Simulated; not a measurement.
# C3H11BSi: results and run times by method

C3H11BSi (SMILES CBC(C)[SiH3]) has 16 atoms, and is taken here as neutral and with spin multiplicity 1. A run at the r²SCAN-D4/def2-SVP level (129 basis functions) needed 2.6 s, on 2 threads of an Arm Neoverse V1. Every run below took under ten seconds.

Neighbour distances include: Si–C 1.92 Å, C–C 1.53 Å, B–C 1.55 to 1.58 Å, Si–H 1.46 to 1.47 Å. Single points, run with an electronic-structure code. Each one ran with 2 threads of an Arm Neoverse V1.
- r²SCAN-D4 (def2-SVP, 129 functions; no search from other starts): 2.6 s; energy −434.95081 hartree
- HF (STO-3G, 40 functions): 0.20 s; energy −428.62238 hartree

No cost ratio is given, since the runs differ in settings.

The r²SCAN-D4/def2-SVP run was launched with `dft run input.yaml --threads 2 --pin off --max-ram 4350MiB --events-out events.jsonl --progress --plain --runs-dir runs`.

Times are wall-clock times, each measured once on a host shared with other jobs, which makes it rough. The times of the program are those of a development build of December 2026. Unless noted, its times include a search for a lower state from other starts. Results belong to these settings; their convergence is not shown here.
